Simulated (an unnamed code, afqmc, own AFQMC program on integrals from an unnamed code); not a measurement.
# What PBE and B2PLYP cost for CAl

CAl has 2 atoms, and is taken here as neutral and with spin multiplicity 2. A run at the B2PLYP/def2-QZVPP level (127 basis functions) finished in 8.0 s in the unnamed code, on one NVIDIA H100 GPU and 2 threads of an AMD EPYC 7R13 (Zen 3).

No bond of normal length joins Al and C, which come within 2.69 Å. The geometry need not be a minimum. Single points, run with the unnamed code. Each run used 1 thread of an Arm Neoverse V1.

| Method | Basis | Energy (hartree) | Correlation energy (hartree) | Dipole (D) | Wall time | Notes |
| --- | --- | --- | --- | --- | --- | --- |
| PBE | cc-pVDZ (32 functions) | −280.08678 | – | – | 8.0 s | unrestricted |
| revPBE | cc-pVDZ (32 functions) | −280.22026 | – | – | 7.5 s | unrestricted |
| B97M-V | cc-pVDZ (32 functions) | −280.21198 | – | – | 22 s | unrestricted |
| r²SCAN | cc-pVDZ (32 functions) | −280.22101 | – | 3.22 | 28 s | unrestricted; also forces |
| HF | cc-pVDZ (32 functions) | −279.58037 | – | – | 1.1 s | unrestricted |
| B3LYP | cc-pVDZ (32 functions) | −280.29651 | – | – | 4.2 s | unrestricted |
| PBE0 | cc-pVDZ (32 functions) | −280.10746 | – | 3.44 | 4.6 s | unrestricted; also forces |
| ωB97M-V | cc-pVDZ (32 functions) | −280.23716 | – | 3.60 | 20 s | unrestricted; also forces |
| B2PLYP | cc-pVDZ (32 functions) | −280.11185 | – | – | 6.5 s | 6 frozen orbitals; unrestricted |
| MP2 | 6-31++G** (42 functions) | −279.62930 | −0.08842 | – | 0.24 s | 6 frozen orbitals; unrestricted; no search from other starts |
| RPA@PBE | cc-pVDZ (32 functions) | −279.81359 | −0.26419 | – | 10 s | 6 frozen orbitals; unrestricted |
| SC-NEVPT2(3,3) | cc-pVDZ (32 functions) | −279.67511 | – | – | 1.4 s | frozen core; restricted open-shell |
| CCSD(T) | cc-pVDZ (32 functions) | −279.71453 | −0.16823 | – | 4.6 s | 6 frozen orbitals; restricted open-shell; also forces |
| CCSDT(Q) | cc-pVDZ (32 functions) | −279.71730 | −0.17100 | – | 10 s | 6 frozen orbitals; restricted open-shell |
| full CI | cc-pVDZ (32 functions) | −279.71757 | – | – | 5.5 min | 6 frozen orbitals; restricted open-shell |

No ratio to PBE/cc-pVDZ is drawn for the higher levels, because of different settings or searches for a lower state. ⟨S²⟩ of the unrestricted determinant reaches 1.88, against 0.75 for a pure spin state. CCSDT(Q)/cc-pVDZ lies 2.77 millihartree below CCSD(T)/cc-pVDZ.

Another geometry was used too. Neighbour distances: Al–C 1.97 Å. Single points, computed with the unnamed code. Settings: unrestricted.

| Method | Basis | Energy (hartree) | Wall time | Hardware | Notes |
| --- | --- | --- | --- | --- | --- |
| PBE | cc-pVTZ (64 functions) | −280.14456 | 11 s | 1 thread, Arm Neoverse V1 |  |
| r²SCAN | def2-QZVPP (127 functions) | −280.28986 | 8.5 s | 1 × NVIDIA H100 + 2 threads, AMD EPYC 7R13 (Zen 3) |  |
| PBE0 | def2-QZVPP (127 functions) | −280.17516 | 8.5 s | 1 × NVIDIA H100 + 2 threads, AMD EPYC 7R13 (Zen 3) |  |
| B2PLYP | def2-QZVPP (127 functions) | −280.18599 | 8.0 s | 1 × NVIDIA H100 + 2 threads, AMD EPYC 7R13 (Zen 3) | 6 frozen orbitals |

No ratio to PBE/cc-pVTZ is drawn for r²SCAN/def2-QZVPP, PBE0/def2-QZVPP or B2PLYP/def2-QZVPP, since the runs differ in hardware and settings. ⟨S²⟩ of the unrestricted determinant reaches 1.83, against 0.75 for a pure spin state.

Another geometry was used too. No bond of normal length joins Al and C, which come within 3.11 Å. The geometry need not be a minimum. Single point, computed with afqmc (an in-house AFQMC program). Settings: 6-31G (22 functions); restricted open-shell; 7 correlated electrons; integrals made beforehand. AFQMC/CISD (phaseless, with the CISD trial state; statistical error 0.12 millihartree) result: energy −279.61179 hartree.

The geometry is the same as just above. Single points, computed with the unnamed code. Settings: 6-31G (22 functions).

| Method | Energy (hartree) | Correlation energy (hartree) | Wall time | Hardware | Notes |
| --- | --- | --- | --- | --- | --- |
| PBE | −280.03246 | – | 3.6 s | 1 thread, AMD EPYC 7R13 (Zen 3) | unrestricted |
| CCSDTQ | −279.61436 | −0.12711 | 48 s | 1 × NVIDIA H100 + 1 thread, AMD EPYC 7R13 (Zen 3) | 6 frozen orbitals; restricted open-shell |
| full CI | −279.61439 | – | 29 s | 1 × NVIDIA H100 + 1 thread, AMD EPYC 7R13 (Zen 3) | 6 frozen orbitals; restricted open-shell |

No ratio to PBE is drawn for CCSDTQ or full CI, since the runs differ in hardware and settings. ⟨S²⟩ of the unrestricted determinant reaches 1.64, against 0.75 for a pure spin state. The T1 diagnostic reaches 0.056, so coupled cluster is less dependable here than usual.

The B2PLYP/def2-QZVPP run was launched with `dft run in.yaml --threads 2 --pin off --events-out ev --progress --plain --max-ram 24576MiB --backend cuda --devices 0, --max-vram 18GiB`.

Times are wall-clock times, each measured once on a host shared with other jobs, which makes it rough. Other jobs may have used the GPU too. The times of the unnamed code are those of a development build of December 2026. Unless noted, its times include a search for a lower state from other starts. Results belong to these settings; their convergence is not shown here.
